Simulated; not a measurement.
# CH2ISi2: results and run times by method

CH2ISi2 (SMILES I[SiH]1C=[Si]1) has 6 atoms, and is taken here as neutral and with spin multiplicity 2. A run at the CCSD(T)/def2-SVP level (86 basis functions) took 16 s, on 2 threads of an Arm Neoverse V1.

Neighbour distances include: Si–I 2.52 Å, Si–Si 2.58 Å, Si–C 1.77 to 1.79 Å, Si–H 1.61 Å. Single points, run with an electronic-structure code. Settings: unrestricted; core potential. Hardware for each run: 2 threads of an Arm Neoverse V1.

| Method | Basis | Energy (hartree) | Correlation energy (hartree) | Dipole (D) | Wall time | Notes |
| --- | --- | --- | --- | --- | --- | --- |
| PBE0 | def2-TZVPD (200 functions) | −915.70154 | – | 1.43 | 13 s | also forces |
| MP2 | def2-TZVPP (193 functions) | −914.39025 | −0.86106 | – | 20 s | 15 frozen orbitals |
| CCSD(T) | def2-SVP (86 functions) | −913.74289 | −0.47303 | – | 16 s | 15 frozen orbitals |

No ratio to PBE0/def2-TZVPD is drawn for MP2/def2-TZVPP or CCSD(T)/def2-SVP, since the runs differ in settings.

The CCSD(T)/def2-SVP run was launched with `dft run input.yaml --threads 2 --pin off --max-ram 4350MiB --events-out events.jsonl --progress --plain --runs-dir runs`.

Times are wall-clock times, each measured once on a shared host, where other jobs can slow it. The times of the program are those of a development build of December 2026. Unless noted, its times include a search for a lower state from other starts. Results belong to these settings; their convergence is not shown here.
